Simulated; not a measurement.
# LiAl2BH4: results and run times by method

LiAl2BH4 has 8 atoms, and is taken here as neutral and with spin multiplicity 1. A run at the CCSD(T)/def2-TZVPP level (190 basis functions) needed 24 s, on 2 threads of an Intel Xeon Platinum 8259CL (Cascade Lake). Every run below took under a minute.

Neighbour distances include: Al–Al 2.82 Å, Al–B 1.94 to 2.01 Å, Li–Al 2.41 Å, Li–B 2.14 Å. Single points, computed with an electronic-structure code. Settings: def2-TZVPP (190 functions). Hardware for each run: 2 threads of an Intel Xeon Platinum 8259CL (Cascade Lake).

| Method | Energy (hartree) | Correlation energy (hartree) | HOMO–LUMO gap (eV) | Wall time | Notes |
| --- | --- | --- | --- | --- | --- |
| PBE-D4 | −519.26703 | – | – | 2.6 s |  |
| r²SCAN-D4 | −519.52870 | – | – | 5.5 s |  |
| B3LYP-D4 | −519.67313 | – | – | 3.8 s |  |
| PBE0-D4 | −519.32201 | – | 3.62 | 3.5 s |  |
| ωB97M-V | −519.53330 | – | – | 11 s |  |
| CCSD(T) | −518.63643 | −0.39209 | – | 24 s | 11 frozen orbitals |

At the same numerical settings on the same kind of machine, r²SCAN-D4 took about 2.1 times as long as PBE-D4, ωB97M-V about 4.2 times and CCSD(T) about 9.2 times.

The CCSD(T) run was launched with `dft run in.yaml --threads 2 --pin off --events-out ev --progress --plain --max-ram 4352MiB`.

Each time is the wall time of a single run on a host shared with other jobs, which makes it rough. The program was a development build of December 2026, and later builds may differ in speed. Unless noted, its times include a search for a lower state from other starts. Results belong to these settings; their convergence is not shown here.
